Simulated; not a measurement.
# C2FOS: results and run times by method

C2FOS (SMILES [O-]C(F)=C=S) has 5 atoms, and is taken here with a charge of −1 and with spin multiplicity 1. A run at the CCSD(T)/def2-SVPD level (113 basis functions) took 15 s, on 2 threads of an Intel Xeon at 2.7 GHz.

Neighbour distances: C–S 1.65 Å, C–F 1.48 Å, C–O 1.23 Å, C–C 1.39 Å. Single points, run with an electronic-structure code. Each run used 2 threads of an Intel Xeon at 2.7 GHz.
- PBE0 (def2-TZVPD, 200 functions; also forces): 6.3 s; energy −649.18324 hartree, HOMO–LUMO gap 2.86 eV
- MP2 (def2-TZVPPD, 205 functions; 9 frozen orbitals): 6.6 s; energy −648.61343 hartree, correlation energy −0.96882 hartree
- CCSD(T) (def2-SVPD, 113 functions; 9 frozen orbitals): 15 s; energy −648.06629 hartree, correlation energy −0.84418 hartree

No ratio to PBE0/def2-TZVPD is drawn for MP2/def2-TZVPPD or CCSD(T)/def2-SVPD, since the runs differ in settings.

Another geometry was used too. Neighbour distances: C–S 1.61 Å, C–F 1.48 Å, C–O 1.22 Å, C–C 1.36 Å. Single point, computed with an electronic-structure code. Settings: def2-SVPD (113 functions); no search from other starts. r²SCAN-D4 took 1.3 s on 2 threads of an Intel Xeon at 2.7 GHz. Result: energy −649.03026 hartree.

The CCSD(T)/def2-SVPD run was launched with `dft run input.yaml --threads 2 --pin off --max-ram 4350MiB --events-out events.jsonl --progress --plain --runs-dir runs`.

Each time is the wall time of a single run on a host shared with other jobs, which makes it rough. The program was a development build of December 2026, and later builds may differ in speed. Unless noted, its times include a search for a lower state from other starts. Results belong to these settings; their convergence is not shown here.
